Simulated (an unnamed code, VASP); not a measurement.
# LaAu2Ga2: results and run times by method

The system is a crystal of composition LaAu2Ga2. A run at the r²SCAN level (5 atoms, 6×6×6 k mesh) needed 1.7 min in the unnamed code, on 1 thread of an Intel Xeon Platinum 8259CL (Cascade Lake), building on an earlier run.

Starting cell: 5 atoms, space group I4/mmm, edges of 4.345, 4.345 and 5.953 Å, angles of 68.6°, 68.6° and 90°, 19.25 Å³ per atom. Relaxation of the atoms, computed with VASP 6.6.1. Settings: plane waves to 450 eV with PAW (Au, Ga_d, La); a 7×7×7 k mesh; no spin polarisation; PBE. Result: no gap.

Another cell: 5 atoms, space group I4/mmm, edges of 4.375, 4.375 and 5.994 Å, angles of 68.6°, 68.6° and 90°, 19.66 Å³ per atom. Single point with forces, stress, bands on a path, DOS, Bader charges, populations and fields on a grid, computed with the unnamed code. Settings: plane waves to 500 eV with PAW; a 6×6×6 k mesh; no spin polarisation; started from an earlier run. r²SCAN took 1.7 min on 1 thread of an Intel Xeon Platinum 8259CL (Cascade Lake). Result: no gap, pressure 5.9 GPa, largest force 1.654 eV/Å.

The forces show that the atoms are well away from equilibrium.

The r²SCAN run was launched with `dft run input.yaml --threads 1 --pin off --max-ram 2560MiB --backend cpu --events-out ev --progress --plain --runs-dir out`.

Times are wall-clock times, each measured once on a shared host, where other jobs can slow it. The unnamed code was a development build of December 2026, and later builds may differ in speed. Results belong to these settings; their convergence is not shown here.
